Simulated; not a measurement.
# What PBE and RPA@PBE cost for C4H16P2Pd

C4H16P2Pd has 23 atoms, and is taken here as neutral and with spin multiplicity 1. A run at the RPA@PBE/def2-TZVP level (334 basis functions) needed 17 s, on 4 threads of an Arm Neoverse V2, building on an earlier run. Every run below took under a minute.

Neighbour distances include: Pd–P 2.27 Å, C–P 1.85 Å, Pd–H 1.66 Å, P–H 1.43 Å. Single points, computed with an electronic-structure code. Settings: no search from other starts. Each one ran with 4 threads of an Arm Neoverse V2.

| Method | Basis | Energy (hartree) | Correlation energy (hartree) | HOMO–LUMO gap (eV) | Dipole (D) | Wall time | Notes |
| --- | --- | --- | --- | --- | --- | --- | --- |
| LDA | def2-TZVP (334 functions) | −968.50313 | – | 3.76 | – | 3.3 s | core potential; started from an earlier run |
| PBE-D4 | def2-TZVP (334 functions) | −972.28825 | – | 3.81 | 0.10 | 7.0 s | core potential; started from an earlier run; also forces |
| r²SCAN-D4 | def2-TZVP (334 functions) | −972.70361 | – | 4.21 | – | 12 s | core potential; started from an earlier run |
| HF | STO-3G (81 functions) | −5722.08551 | – | 10.91 | – | 0.70 s |  |
| PBE0-D4 | def2-TZVP (334 functions) | −972.34173 | – | 5.60 | – | 12 s | core potential; started from an earlier run |
| ωB97M-V | def2-TZVP (334 functions) | −972.54320 | – | 9.08 | – | 26 s | core potential; started from an earlier run |
| PBE-QIDH | def2-TZVP (334 functions) | −971.99220 | – | – | – | 15 s | 14 frozen orbitals; core potential; started from an earlier run |
| MP2 | def2-TZVP (334 functions) | −970.96734 | −1.60039 | – | – | 9.5 s | 14 frozen orbitals; core potential; started from an earlier run |
| RPA@PBE | def2-TZVP (334 functions) | −971.78599 | −2.52196 | – | – | 17 s | 14 frozen orbitals; core potential; started from an earlier run |

No ratio to PBE-D4/def2-TZVP is drawn for the higher levels, since the runs differ in settings.

The RPA@PBE/def2-TZVP run was launched with `dft run in.yaml --threads 4 --pin off --events-out ev --progress --plain --max-ram 4787MiB`.

Times are wall-clock times, each measured once on a shared host, where other jobs can slow it. The program was a development build of December 2026, and later builds may differ in speed. Results belong to these settings; their convergence is not shown here.
